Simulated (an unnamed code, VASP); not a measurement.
# Si2S at 2 levels of theory: results, times and hardware

The system is a crystal of composition Si2S. A run at the r²SCAN level (3 atoms, 10×10×10 k mesh) finished in 66 s in VASP, with 1 MPI rank on an Intel Xeon Platinum 8481C (Sapphire Rapids).

Starting cell: 3 atoms, space group Fm-3m, edges of 4.530 Å, angles of 60°, 21.91 Å³ per atom. Relaxation of cell and atoms, computed with the unnamed code. Settings: plane waves to 420 eV with PAW; a 6×6×6 k mesh; no spin polarisation; PBE. Result: relaxed volume 17.11 Å³/atom, no gap.

Another cell: 3 atoms, space group Fm-3m, edges of 4.249 Å, angles of 60°, 18.08 Å³ per atom. Single point, run with VASP 6.6.1. Settings: plane waves to 550 eV with PAW (S, Si); a 10×10×10 k mesh; no spin polarisation. r²SCAN took 66 s with 1 MPI rank on an Intel Xeon Platinum 8481C (Sapphire Rapids). Result: no gap, pressure −1.8 GPa.

The time of r²SCAN includes a first step with PBE, which took 14 s.

Each step of the r²SCAN run was launched with `mpirun -np 1 vasp_std > vasp.out`.

Times are wall-clock times, each measured once on a host shared with other jobs, which makes it rough. The unnamed code was a development build of December 2026. The results hold for the settings shown, and need not be converged.
